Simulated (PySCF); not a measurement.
# How long does PBE0 take for C4H12BPSi?

C4H12BPSi (SMILES [BH3-][PH+]1C([SiH3])C1C=C) has 19 atoms, and is taken here as neutral and with spin multiplicity 1. An NMR calculation at the PBE0/pcSseg-1 level (193 basis functions) took 28 s in PySCF, on 1 thread of an Arm Neoverse V2. Every run below took under a minute.

Neighbour distances include: C–P 1.83 Å, B–P 1.94 Å, Si–C 1.89 Å, C–C 1.32 to 1.53 Å. NMR calculations, run with PySCF 2.14.0 (with in-house routines). Settings: density fitting. Hardware for each run: 1 thread of an Arm Neoverse V2.
- OPBE (pcSseg-0, 95 functions): 14 s; mean C shielding 119.4 ppm, mean H shielding 29.73 ppm, HOMO–LUMO gap 5.62 eV
- CAM-B3LYP (pcSseg-1, 193 functions): 36 s; mean C shielding 107.1 ppm, mean H shielding 28.51 ppm, HOMO–LUMO gap 9.81 eV
- PBE0 (pcSseg-1, 193 functions; also field gradients): 28 s; mean C shielding 109.5 ppm, mean H shielding 28.36 ppm, HOMO–LUMO gap 7.38 eV

No ratio to OPBE/pcSseg-0 is drawn for CAM-B3LYP/pcSseg-1 or PBE0/pcSseg-1, since the runs differ in settings.

Times are wall-clock times, each measured once on a shared host, where other jobs can slow it. Results belong to these settings; their convergence is not shown here.
